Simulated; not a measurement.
# How long does CCSD(T) take for CH2Sn?

CH2Sn (SMILES [CH2]=[Sn]) has 4 atoms, and is taken here as neutral and with spin multiplicity 3, which need not be its ground state. A run at the CCSD(T)/def2-TZVPP level (109 basis functions) needed 24 s, on 1 thread of an Arm Neoverse V1. Every run below took under a minute.

Neighbour distances: Sn–C 2.15 Å, C–H 1.09 Å. Single points, run with an electronic-structure code. Settings: unrestricted; core potential. Each run used 1 thread of an Arm Neoverse V1.

| Method | Basis | Energy (hartree) | Correlation energy (hartree) | Dipole (D) | Wall time | Notes |
| --- | --- | --- | --- | --- | --- | --- |
| PBE0 | def2-TZVPD (111 functions) | −253.48181 | – | 0.65 | 5.1 s | also forces |
| CCSD(T) | def2-TZVPP (109 functions) | −252.79071 | −0.45613 | – | 24 s | 5 frozen orbitals |

No cost ratio is given, since the runs differ in settings.

Another geometry was used too. Neighbour distances: Sn–C 2.19 Å, C–H 1.09 Å. Single point, run with an electronic-structure code. Settings: def2-SVP (50 functions); unrestricted; no search from other starts; core potential. r²SCAN-D4 took 1.9 s on 1 thread of an Arm Neoverse V1. Result: energy −253.53003 hartree.

The CCSD(T)/def2-TZVPP run was launched with `dft run input.yaml --threads 1 --pin off --max-ram 2610MiB --events-out events.jsonl --progress --plain --runs-dir runs`.

Times are wall-clock times, each measured once on a shared host, where other jobs can slow it. The program was a development build of December 2026, and later builds may differ in speed. Unless noted, its times include a search for a lower state from other starts. Results belong to these settings; their convergence is not shown here.
